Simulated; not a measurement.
# The cost of calculations on Cs8AlSn8I24

The system is a supercell of composition Cs8AlSn8I24. A run at the r²SCAN level (41 atoms, 1×1×1 shifted k mesh) needed 24 s, on one NVIDIA H100 GPU and 4 threads of an AMD EPYC 7R13 (Zen 3). Every run below took under a minute.

Cell: 41 atoms, edges of 12.314 Å, angles of 90°, 45.55 Å³ per atom. Single point with forces, populations and analysis of states, run with an electronic-structure code. Settings: plane waves to 500 eV with PAW; a 1×1×1 shifted k mesh; spin-polarised; symmetry off. r²SCAN took 24 s on one NVIDIA H100 GPU and 4 threads of an AMD EPYC 7R13 (Zen 3). Result: gap 0.52 eV, largest force 0.161 eV/Å, net moment 1.00 μB.

Starting cell: 41 atoms, edges of 12.314 Å, angles of 90°, 45.55 Å³ per atom. Its atoms' positions may differ from those above. Relaxation of the atoms, run with an electronic-structure code. Further output: populations. Settings: plane waves to 420 eV with PAW; a 1×1×1 shifted k mesh; spin-polarised; symmetry off. PBEsol took 54 s on one NVIDIA H100 GPU and 4 threads of an AMD EPYC 7R13 (Zen 3). Result: gap 0.46 eV, net moment 1.00 μB.

The r²SCAN run was launched with `dft run in.yaml --threads 4 --pin off --max-ram 61750MiB --runs-dir r --events-out ev --progress --plain --backend cuda --devices 0, --max-vram 37GiB`.

Times are wall-clock times, each measured once on a host shared with other jobs, which makes it rough. Other jobs may have used the GPU too. The program was a development build of December 2026, and later builds may differ in speed. With spin, its times can include a search for a lower state. Gaps lie between the cell's highest filled and lowest empty level on the k mesh. Results belong to these settings; their convergence is not shown here.
